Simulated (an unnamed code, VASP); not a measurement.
# KLiCl2: results and run times by method

The system is a crystal of composition KLiCl2. A run at the G₀W₀@PBE level (4 atoms, 4×4×4 k mesh) needed 28 min in the unnamed code, on 2 threads of an Intel Xeon at 2.5 GHz (Skylake/Cascade Lake).

Cell: 4 atoms, space group R-3m, edges of 7.194 Å, angles of 32.1°, 23.36 Å³ per atom. Single points, run with the unnamed code. Settings: no spin polarisation.

| Method | Basis | k mesh | Gap (eV) | Pressure (GPa) | Largest force (eV/Å) | Correlation energy (eV/atom) | Wall time | Hardware | Notes |
| --- | --- | --- | --- | --- | --- | --- | --- | --- | --- |
| PBE | PAW, 420 eV | 8×8×8 | 5.32 | 0.8 | 0.032 | – | 8.1 s | 2 threads, Arm Neoverse N1 | also forces, stress and bands on a path |
| r²SCAN | PAW, 500 eV | 6×6×6 | 5.99 | 0.0 | 0.000 | – | 3.8 s | 2 threads, Arm Neoverse V2 | also forces and stress |
| HSE06 | PAW, 420 eV | 4×4×4 | 6.64 | 0.3 | 0.020 | – | 15 s | 4 threads, Arm Neoverse V1 | also forces and stress |
| PBE0 | PAW, 420 eV | 6×6×6 | 7.37 | 0.3 | 0.022 | – | 6.5 min | 2 threads, Arm Neoverse N1 | also forces, stress and bands on a path |
| RPA@PBE | norm-conserving potentials, 1034 eV | 4×4×4 | – | – | – | −9.767 | 13 min | 1 × NVIDIA H100 + 2 threads, AMD EPYC 7R13 (Zen 3) | response to 204 eV, extrapolated |
| G₀W₀@HSE06 | PAW, 420 eV | 4×4×4 | 8.45 | – | – | – | 16 min | 2 threads, Intel Xeon at 2.5 GHz (Skylake/Cascade Lake) | 351 empty bands; screening to 140 eV; contour deformation |
| G₀W₀@LDA | PAW, 420 eV | 4×4×4 | 7.68 | – | – | – | 8.1 min | 2 threads, Intel Xeon at 2.5 GHz (Skylake/Cascade Lake) | 351 empty bands; screening to 140 eV; contour deformation |
| G₀W₀@PBE | PAW, 420 eV | 4×4×4 | 7.94 | – | – | – | 28 min | 2 threads, Intel Xeon at 2.5 GHz (Skylake/Cascade Lake) | 645 empty bands; screening to 210 eV; contour deformation |

No ratio to PBE is drawn for the higher levels, since the runs differ in hardware or settings. The 8.45 eV of G₀W₀@HSE06 is a quasiparticle gap; its starting point has 6.64 eV.

The cell is the same as above. Single points, run with VASP 6.6.1. Settings: no spin polarisation.

| Method | Basis | k mesh | Gap (eV) | Largest force (eV/Å) | Notes |
| --- | --- | --- | --- | --- | --- |
| PBE | PAW (Cl, K_sv, Li_sv), 520 eV | 8×8×8 | 5.32 | 0.045 | also forces and stress |
| r²SCAN | PAW (Cl, K_sv, Li_sv), 520 eV | 8×8×8 | 6.02 | 0.024 | also forces and stress |
| G₀W₀@PBE | PAW (Cl_GW, K_sv_GW, Li_GW), 500 eV | 4×4×4 | 7.82 | – | 290 bands; screening to 120 eV; PRECFOCK = Fast |

From PBE to r²SCAN the gap goes from 5.32 to 6.02 eV. The 7.82 eV of G₀W₀@PBE is a quasiparticle gap; its starting point has 5.31 eV.

Starting cell: 4 atoms, space group R-3m, edges of 7.243 Å, angles of 32.3°, 24.11 Å³ per atom. Relaxation of cell and atoms, computed with VASP 6.6.1. Settings: plane waves to 600 eV with PAW (Cl, K_sv, Li_sv); a 6×6×6 k mesh; no spin polarisation. r²SCAN result: relaxed volume 23.24 Å³/atom, gap 6.02 eV.

The G₀W₀@PBE (unnamed code) run was launched with `dft run input.yaml --threads 2 --pin off --max-ram 3686MiB --backend cpu --events-out ev --progress --plain --runs-dir out`.

Times are wall-clock times, each measured once on a shared host, where other jobs can slow it. Other jobs may have used the GPU too. The unnamed code was a development build of December 2026, and later builds may differ in speed. Gaps are read on the k mesh, which can miss the band edges. Results belong to these settings; their convergence is not shown here.
